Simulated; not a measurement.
# AgAlS2 at 3 levels of theory: results, times and hardware

The system is a crystal of composition AgAlS2. A run at the HSE06 level (4 atoms, 4×4×4 k mesh) needed 39 s, on 4 threads of an Intel Xeon Platinum 8488C (Sapphire Rapids).

Cell: 4 atoms, space group R3m, edges of 7.067 Å, angles of 31.6°, 21.45 Å³ per atom. Single points, computed with an electronic-structure code. Settings: no spin polarisation.

| Method | Basis | k mesh | Gap (eV) | Pressure (GPa) | Largest force (eV/Å) | Wall time | Hardware | Notes |
| --- | --- | --- | --- | --- | --- | --- | --- | --- |
| PBE | PAW, 420 eV | 6×6×6 | 0.06 | 1.6 | 0.255 | 2.5 s | 4 threads, Intel Xeon Platinum 8488C (Sapphire Rapids) | also forces and stress |
| r²SCAN | PAW, 500 eV | 6×6×6 | 0.49 | – | – | 4.4 s | 4 threads, Intel Xeon 6975P-C (Granite Rapids) | also bands on a path and Wannier functions |
| HSE06 | PAW, 420 eV | 4×4×4 | 0.94 | 0.5 | 0.102 | 39 s | 4 threads, Intel Xeon Platinum 8488C (Sapphire Rapids) | also forces and stress |

No ratio to PBE is drawn for r²SCAN or HSE06, since the runs differ in hardware or settings.

The HSE06 run was launched with `dft run input.yaml --threads 4 --pin off --max-ram 3686MiB --backend cpu --events-out ev --progress --plain --runs-dir out`.

Each time is the wall time of a single run on a host shared with other jobs, which makes it rough. The program was a development build of December 2026, and later builds may differ in speed. Gaps are read on the k mesh, which can miss the band edges. Results belong to these settings; their convergence is not shown here.
